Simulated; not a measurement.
# What HF and r²SCAN cost for C3H2NNa

C3H2NNa has 7 atoms, and is taken here as neutral and with spin multiplicity 1. A run at the r²SCAN-D4/def2-SVP level (81 basis functions) finished in 1.3 s, on 1 thread of an Intel Xeon 6975P-C (Granite Rapids). Every run below took under ten seconds.

Neighbour distances include: Na–N 2.18 Å, Na–C 2.27 to 2.37 Å, C–N 1.17 to 1.36 Å, C–C 1.33 Å. Single points, computed with an electronic-structure code. Each one ran with 1 thread of an Intel Xeon 6975P-C (Granite Rapids).

| Method | Basis | Energy (hartree) | Wall time | Notes |
| --- | --- | --- | --- | --- |
| r²SCAN-D4 | def2-SVP (81 functions) | −332.15233 | 1.3 s | no search from other starts |
| HF | STO-3G (31 functions) | −326.83749 | 0.14 s |  |

No ratio is drawn from the two times, since the runs differ in settings.

The r²SCAN-D4/def2-SVP run was launched with `dft run input.yaml --threads 1 --pin off --max-ram 2610MiB --events-out events.jsonl --progress --plain --runs-dir runs`.

Each time is the wall time of a single run on a shared host, where other jobs can slow it. The times of the program are those of a development build of December 2026. Unless noted, its times include a search for a lower state from other starts. Results belong to these settings; their convergence is not shown here.
